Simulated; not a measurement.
Timings for AlSi2H2Te: HF and r²SCAN

AlSi2H2Te has 6 atoms, and is taken here as neutral and with spin multiplicity 2. A run at the r²SCAN-D4/def2-SVP level (90 basis functions) finished in 6.6 s, on 2 threads of an Arm Neoverse V2. Every run below took under ten seconds.

Neighbour distances include: Si–Te 2.54 Å, Al–Te 2.58 Å, Si–Si 2.30 Å, Al–Si 2.49 to 2.68 Å. Single points, computed with an electronic-structure code. Settings: unrestricted. Each one ran with 2 threads of an Arm Neoverse V2.

Method     Basis                    Energy (hartree)  Wall time  Notes
r²SCAN-D4  def2-SVP (90 functions)  −1090.36213       6.6 s      no search from other starts; core potential
HF         STO-3G (56 functions)    −7358.42677       7.2 s

No ratio is drawn from the two times, since the runs differ in settings. ⟨S²⟩ of the unrestricted determinant reaches 1.10, against 0.75 for a pure spin state.

The r²SCAN-D4/def2-SVP run was launched with:
    dft run input.yaml --threads 2 --pin off --max-ram 4350MiB --events-out events.jsonl --progress --plain --runs-dir runs

Each time is the wall time of a single run on a host shared with other jobs, which makes it rough. The program was a development build of December 2026, and later builds may differ in speed. Unless noted, its times include a search for a lower state from other starts. Results belong to these settings; their convergence is not shown here.
